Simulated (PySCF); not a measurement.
# What PBE and B3LYP cost for C14H16N2O

C14H16N2O (SMILES C=CC(C)(C)c1[nH]c2ccccc2c1C(N)=O) has 33 atoms, and is taken here as neutral and with spin multiplicity 1. An NMR calculation at the B3LYP/pcSseg-1 level (369 basis functions) finished in 10 min in PySCF, on 1 thread of an Intel Xeon Platinum 8259CL (Cascade Lake).

Neighbour distances include: C–O 1.22 Å, C–N 1.36 to 1.37 Å, C–C 1.32 to 1.54 Å, N–H 1.00 to 1.01 Å. NMR calculations, computed with PySCF 2.14.0 (with in-house routines). Settings: pcSseg-1 (369 functions); density fitting. Each run used 1 thread of an Intel Xeon Platinum 8259CL (Cascade Lake).
- PBE: 18 min; mean C shielding 72.4 ppm, mean H shielding 26.78 ppm, HOMO–LUMO gap 3.70 eV
- B3LYP: 10 min; mean C shielding 69.1 ppm, mean H shielding 26.99 ppm, HOMO–LUMO gap 5.13 eV
- PBE0: 6.5 min; mean C shielding 75.0 ppm, mean H shielding 26.80 ppm, HOMO–LUMO gap 5.50 eV

No ratio to PBE is drawn for B3LYP or PBE0, because of possibly different loads on the hosts. A busy host probably lengthened the runs of PBE, B3LYP and PBE0.

Times are wall-clock times, each measured once on a host shared with other jobs, which makes it rough. The results hold for the settings shown, and need not be converged.
